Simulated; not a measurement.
# Mg7S6Cl2 at 5 levels of theory: results, times and hardware

Mg7S6Cl2 has 15 atoms, and is taken here as neutral and with spin multiplicity 1. A run at the MP2/def2-SVP level (270 basis functions) needed 33 s, on 4 threads of an Arm Neoverse N1, building on an earlier run.

Neighbour distances: Mg–Cl 2.37 to 2.44 Å, Mg–S 2.30 to 2.73 Å, Mg–Mg 3.01 to 3.29 Å. Single points, run with an electronic-structure code. Settings: no search from other starts. Each one ran with 4 threads of an Arm Neoverse N1.

| Method | Basis | Energy (hartree) | Correlation energy (hartree) | HOMO–LUMO gap (eV) | Dipole (D) | Wall time | Notes |
| --- | --- | --- | --- | --- | --- | --- | --- |
| PBE-D4 | def2-SVP (270 functions) | −4707.26291 | – | 2.68 | 4.26 | 23 s | started from an earlier run; also forces |
| r²SCAN-D4 | def2-SVP (270 functions) | −4709.17027 | – | 3.26 | – | 52 s | started from an earlier run |
| HF | STO-3G (135 functions) | −4648.93606 | – | 11.59 | – | 3.6 s |  |
| PBE0-D4 | def2-SVP (270 functions) | −4707.68266 | – | 4.39 | – | 44 s | started from an earlier run |
| MP2 | def2-SVP (270 functions) | −4702.16338 | −1.28056 | – | – | 33 s | 47 frozen orbitals; started from an earlier run |

No ratio to PBE-D4/def2-SVP is drawn for r²SCAN-D4/def2-SVP, PBE0-D4/def2-SVP or MP2/def2-SVP, since the runs differ in settings.

The MP2/def2-SVP run was launched with `dft run in.yaml --threads 4 --pin off --events-out ev --progress --plain --max-ram 6963MiB`.

Each time is the wall time of a single run on a shared host, where other jobs can slow it. The program was a development build of December 2026, and later builds may differ in speed. The results hold for the settings shown, and need not be converged.
